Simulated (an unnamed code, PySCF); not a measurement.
C6H6F2 at 4 levels of theory: results, times and hardware

C6H6F2 (SMILES C=CC=CC=C(F)F) has 14 atoms, and is taken here as neutral and with spin multiplicity 1. A run at the CCSD(T)/def2-SVP level (142 basis functions) took 34 s in the unnamed code, on 4 threads of an Arm Neoverse V1.

Neighbour distances: C–F 1.32 Å, C–C 1.34 to 1.45 Å, C–H 1.09 to 1.10 Å. Single points, run with the unnamed code. Hardware for each run: 4 threads of an Arm Neoverse V1.

Method   Basis                       Energy (hartree)  Correlation energy (hartree)  Wall time  Notes
MP2      def2-TZVPP (332 functions)  −431.13297        −1.44352                      9.9 s      8 frozen orbitals
CCSD(T)  def2-SVP (142 functions)    −430.42864        −1.24522                      34 s       8 frozen orbitals

No cost ratio is given, since the runs differ in settings.

Another geometry was used too. Neighbour distances: C–F 1.31 Å, C–C 1.34 to 1.45 Å, C–H 1.09 to 1.10 Å. NMR calculation, computed with PySCF 2.14.0 (with in-house routines). Settings: pcSseg-1 (166 functions); density fitting; B3LYP. Result: mean C shielding 49.2 ppm, mean H shielding 25.65 ppm, HOMO–LUMO gap 4.51 eV.

Another geometry was used too. Neighbour distances: C–F 1.33 Å, C–C 1.33 to 1.44 Å, C–H 1.08 Å. Single point, run with the unnamed code. Settings: def2-SVP (142 functions); no search from other starts. r²SCAN-D4 took 1.8 s on 4 threads of an Arm Neoverse V1. Result: energy −431.32619 hartree.

The CCSD(T)/def2-SVP run was launched with:
    dft run input.yaml --threads 4 --pin off --max-ram 7830MiB --events-out events.jsonl --progress --plain --runs-dir runs

Each time is the wall time of a single run on a host shared with other jobs, which makes it rough. The times of the unnamed code are those of a development build of December 2026. Unless noted, its times include a search for a lower state from other starts. Results belong to these settings; their convergence is not shown here.
